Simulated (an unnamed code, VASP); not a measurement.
# Cs: results and run times by method

The system is a crystal of composition Cs. A run at the HSE06 level (1 atom, 4×4×4 k mesh) finished in 3.0 min in VASP, with 1 MPI rank on an Intel Xeon Platinum 8259CL (Cascade Lake).

Cell: 1 atom, space group Im-3m, edges of 5.419 Å, angles of 109.5°, 122.48 Å³ per atom. Single points, run with VASP 6.6.1. Settings: plane waves to 520 eV with PAW (Cs_sv); a 4×4×4 k mesh; no spin polarisation.

| Method | Gap (eV) | Pressure (GPa) | Wall time | Hardware | Notes |
| --- | --- | --- | --- | --- | --- |
| PBE | none | 0.0 | 15 s | 1 MPI rank, Intel Xeon 6975P-C (Granite Rapids) | also fields on a grid |
| r²SCAN | none | 0.1 | 46 s | 1 MPI rank, Intel Xeon Platinum 8259CL (Cascade Lake) |  |
| HSE06 | none | 0.0 | 3.0 min | 1 MPI rank, Intel Xeon Platinum 8259CL (Cascade Lake) |  |
| PBE0 | none | 0.0 | 3.0 min | 1 MPI rank, Intel Xeon Platinum 8259CL (Cascade Lake) |  |
| r²SCAN0 | none | 0.1 | 4.3 min | 1 MPI rank, Intel Xeon Platinum 8259CL (Cascade Lake) |  |

At the same numerical settings on the same kind of machine, PBE0 took about 3.9 times as long as r²SCAN. No ratio to r²SCAN is drawn for r²SCAN0, because of possibly different loads on the hosts. The times of r²SCAN, HSE06, PBE0 and r²SCAN0 include a first step with PBE, which took 5.9 s, 6.7 s, 6.8 s and 7.6 s.

Starting cell: 1 atom, space group Im-3m, edges of 5.235 Å, angles of 109.5°, 110.45 Å³ per atom. Relaxations of cell and atoms, run with the unnamed code. Settings: a 12×12×12 k mesh; no spin polarisation.

| Method | Basis | Relaxed volume (Å³/atom) | Gap (eV) |
| --- | --- | --- | --- |
| PBE | PAW, 420 eV | 116.62 | none |
| r²SCAN | PAW, 500 eV | 123.31 | none |

Each step of the HSE06 run was launched with `mpirun -np 1 vasp_std > vasp.out`.

Each time is the wall time of a single run on a shared host, where other jobs can slow it. The results hold for the settings shown, and need not be converged.
